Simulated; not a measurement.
# What HF and r²SCAN cost for CH2SiSn

CH2SiSn (SMILES [SiH]#[C][SnH]) has 5 atoms, and is taken here as neutral and with spin multiplicity 3, which need not be its ground state. A run at the r²SCAN-D4/def2-SVP level (68 basis functions) needed 8.1 s, on 1 thread of an Arm Neoverse N1.

Neighbour distances: Sn–C 2.10 Å, Si–C 1.77 Å, Sn–H 1.85 Å, Si–H 1.48 Å. Single points, computed with an electronic-structure code. Settings: unrestricted. Each run used 1 thread of an Arm Neoverse N1.
- r²SCAN-D4 (def2-SVP, 68 functions; no search from other starts; core potential): 8.1 s; energy −542.81745 hartree
- HF (STO-3G, 43 functions): 6.6 s; energy −6287.24711 hartree

No ratio is drawn from the two times, since the runs differ in settings. ⟨S²⟩ of the unrestricted determinant reaches 3.45, against 2.00 for a pure spin state.

The r²SCAN-D4/def2-SVP run was launched with `dft run input.yaml --threads 1 --pin off --max-ram 2610MiB --events-out events.jsonl --progress --plain --runs-dir runs`.

Times are wall-clock times, each measured once on a shared host, where other jobs can slow it. The times of the program are those of a development build of December 2026. Unless noted, its times include a search for a lower state from other starts. Results belong to these settings; their convergence is not shown here.
